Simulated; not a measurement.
# CH3F3Zr at 2 levels of theory: results, times and hardware

CH3F3Zr has 8 atoms, and is taken here as neutral and with spin multiplicity 1. A run at the CCSD(T)/def2-SVP level (102 basis functions) finished in 20 s, on 2 threads of an Arm Neoverse V1. Every run below took under a minute.

Neighbour distances include: Zr–F 1.89 to 2.19 Å, Zr–C 2.23 Å, C–F 1.33 to 1.51 Å, Zr–H 1.85 to 1.86 Å. Single points, computed with an electronic-structure code. Settings: core potential. Each run used 2 threads of an Arm Neoverse V1.
- MP2 (def2-TZVPP, 222 functions; 4 frozen orbitals): 5.4 s; energy −385.90622 hartree, correlation energy −1.26416 hartree
- CCSD(T) (def2-SVP, 102 functions; 4 frozen orbitals): 20 s; energy −385.19159 hartree, correlation energy −0.98820 hartree

No ratio is drawn from the two times, since the runs differ in settings.

The CCSD(T)/def2-SVP run was launched with `dft run input.yaml --threads 2 --pin off --max-ram 5220MiB --events-out events.jsonl --progress --plain --runs-dir runs`.

Times are wall-clock times, each measured once on a shared host, where other jobs can slow it. The program was a development build of December 2026, and later builds may differ in speed. Unless noted, its times include a search for a lower state from other starts. The results hold for the settings shown, and need not be converged.
